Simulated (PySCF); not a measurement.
# The cost of calculations on WSiH4OF6

WSiH4OF6 has 13 atoms, and is taken here as neutral and with spin multiplicity 1. A run at the PBE-QIDH/def2-TZVPP level (371 basis functions) finished in 29 s in PySCF, on 4 threads of an Intel Xeon 6975P-C (Granite Rapids). Every run below took under five minutes.

Neighbour distances include: W–F 1.86 to 1.89 Å, W–O 2.23 Å, Si–O 1.73 Å, Si–H 1.48 to 1.49 Å. Single points, run with PySCF 2.14.0. Settings: def2-TZVPP (371 functions); density fitting; core potential. Each run used 4 threads of an Intel Xeon 6975P-C (Granite Rapids).

| Method | Energy (hartree) | HOMO–LUMO gap (eV) | Dipole (D) | Wall time | Notes |
| --- | --- | --- | --- | --- | --- |
| PBE-D4 | −1033.20324 | 4.31 | 4.47 | 27 s |  |
| SVWN5 | −1028.38332 | 4.13 | 4.63 | 20 s |  |
| r²SCAN-D4 | −1033.69323 | 4.67 | 4.57 | 46 s |  |
| B3LYP-D4 | −1033.99464 | 6.01 | 4.68 | 22 s |  |
| PBE0-D4 | −1033.14586 | 6.47 | 4.69 | 25 s |  |
| ωB97M-V | −1033.64547 | 10.99 | 4.65 | 2.0 min |  |
| PBE-QIDH | −1032.87058 | – | – | 29 s | 12 frozen orbitals |

On like hardware and at like settings, r²SCAN-D4 took about 1.7 times as long as PBE-D4, and PBE0-D4 about as long. No ratio to PBE-D4 is drawn for ωB97M-V or PBE-QIDH, because of possibly different loads on the hosts.

The PBE-QIDH run was launched with `python input.py`.

Times are wall-clock times, each measured once on a host shared with other jobs, which makes it rough. Results belong to these settings; their convergence is not shown here.
